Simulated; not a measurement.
# CH7NSi2 at 2 levels of theory: results, times and hardware

CH7NSi2 (SMILES N[SiH]1C[SiH2]1) has 11 atoms, and is taken here as neutral and with spin multiplicity 3, which need not be its ground state. A run at the B2PLYP/def2-SVP level (99 basis functions) finished in 21 s, on 2 threads of an Intel Xeon Platinum 8581C (Emerald Rapids). Every run below took under a minute.

Neighbour distances include: Si–Si 2.24 Å, Si–N 1.71 Å, Si–C 1.89 to 1.91 Å, Si–H 1.48 to 1.49 Å. Single point with forces, run with an electronic-structure code. Settings: def2-SVP (99 functions); unrestricted. B2PLYP (12 frozen orbitals) took 21 s on 2 threads of an Intel Xeon Platinum 8581C (Emerald Rapids). Result: energy −675.23607 hartree.

Another geometry was used too. Neighbour distances include: Si–Si 2.12 Å, Si–N 1.83 Å, Si–C 1.93 Å, Si–H 1.53 to 1.65 Å. The geometry need not be a minimum. Single point with forces, run with an electronic-structure code. Settings: def2-SVPD (144 functions); unrestricted. B3LYP took 25 s on 2 threads of an Intel Xeon Platinum 8581C (Emerald Rapids). Result: energy −675.63371 hartree, dipole 1.58 D.

The B2PLYP/def2-SVP run was launched with `dft run in.yaml --threads 2 --pin off --events-out ev --progress --plain --max-ram 4352MiB`.

Times are wall-clock times, each measured once on a shared host, where other jobs can slow it. The program was a development build of December 2026, and later builds may differ in speed. Unless noted, its times include a search for a lower state from other starts. Results belong to these settings; their convergence is not shown here.
